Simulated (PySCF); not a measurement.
Timings for C3H6I: PBE, MP2 and more

C3H6I has 10 atoms, and is taken here with a charge of +1 and with spin multiplicity 1. A run at the MP2/def2-QZVPP level (433 basis functions) needed 32 s in PySCF, on 2 threads of an AMD EPYC (Zen 3). Every run below took under five minutes.

Neighbour distances: C–I 2.10 to 2.14 Å, C–C 1.32 Å, C–H 1.08 to 1.09 Å. Single points, computed with PySCF 2.14.0. Settings: density fitting; core potential. Each one ran with 2 threads of an AMD EPYC (Zen 3).

Method     Basis                       Energy (hartree)  Correlation energy (hartree)  HOMO–LUMO gap (eV)  Wall time  Notes
PBE-D4     def2-TZVPP (227 functions)  −415.17534        –                             4.49                47 s
SVWN5      def2-TZVPP (227 functions)  −413.81346        –                             4.44                38 s
r²SCAN-D4  def2-TZVPP (227 functions)  −415.38542        –                             4.91                78 s
B3LYP-D4   def2-TZVPP (227 functions)  −415.45665        –                             6.11                33 s
PBE0-D4    def2-TZVPP (227 functions)  −415.21312        –                             6.58                35 s
ωB97M-V    def2-TZVPP (227 functions)  −415.25505        –                             10.80               3.2 min
PBE-QIDH   def2-TZVPP (227 functions)  −415.03380        –                             –                   36 s       7 frozen orbitals
MP2        def2-QZVPP (433 functions)  −414.68309        −1.19714                      –                   32 s       7 frozen orbitals
CCSD(T)    def2-SVP (98 functions)     −413.92454        −0.59726                      –                   2.5 min    7 frozen orbitals

At the same numerical settings on the same kind of machine, r²SCAN-D4/def2-TZVPP took about 1.7 times as long as PBE-D4/def2-TZVPP, ωB97M-V/def2-TZVPP about 4.2 times and PBE-QIDH/def2-TZVPP about 0.76 times. A ratio under one can come from fewer iterations or a quieter host. No ratio to PBE-D4/def2-TZVPP is drawn for MP2/def2-QZVPP or CCSD(T)/def2-SVP, since the runs differ in settings.

The MP2/def2-QZVPP run was launched with:
    python input.py

Times are wall-clock times, each measured once on a shared host, where other jobs can slow it. Results belong to these settings; their convergence is not shown here.
